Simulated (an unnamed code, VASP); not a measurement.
# CmSb: results and run times by method

The system is a crystal of composition CmSb. A run at the HSE06 level (2 atoms, 6×6×6 k mesh) took 40 min in VASP, with 4 MPI ranks on an Intel Xeon Platinum 8559C (Emerald Rapids).

Cell: 2 atoms, space group Fm-3m, edges of 4.485 Å, angles of 60°, 31.89 Å³ per atom. Single points, computed with VASP 6.6.1.

| Method | Basis | k mesh | Gap (eV) | Pressure (GPa) | Net moment (μB) | Wall time | Hardware | Notes |
| --- | --- | --- | --- | --- | --- | --- | --- | --- |
| PBE+U | PAW (Cm, Sb), 500 eV | 8×8×8 | none | −3.1 | – | 73 s | 1 MPI rank, AMD EPYC (Zen 5) | U = 4 eV on Cm; no spin polarisation |
| PBEsol | PAW (Cm, Sb), 520 eV | 10×10×10 | none | −3.9 | 6.99 | 8.0 min | 1 MPI rank, Intel Xeon Platinum 8275CL (Skylake/Cascade Lake) | spin-polarised; also populations |
| HSE06 | PAW (Cm, Sb), 400 eV | 6×6×6 | none | −1.3 | 7.00 | 40 min | 4 MPI ranks, Intel Xeon Platinum 8559C (Emerald Rapids) | spin-polarised; also populations |

No ratio to PBE+U is drawn for HSE06, since the runs differ in hardware and settings. The time of HSE06 includes a first step with PBE, which took 33 s.

Another cell: 2 atoms, space group Fm-3m, edges of 4.470 Å, angles of 60°, 31.58 Å³ per atom. Single point with forces and stress, computed with the unnamed code. Settings: plane waves to 500 eV with PAW; a 10×10×10 k mesh; no spin polarisation; r²SCAN. Result: no gap, pressure −1.3 GPa.

Each step of the HSE06 run was launched with `mpirun -np 4 vasp_std > vasp.out`.

Each time is the wall time of a single run on a host shared with other jobs, which makes it rough. Some runs may not have reached the lowest state. The results hold for the settings shown, and need not be converged.
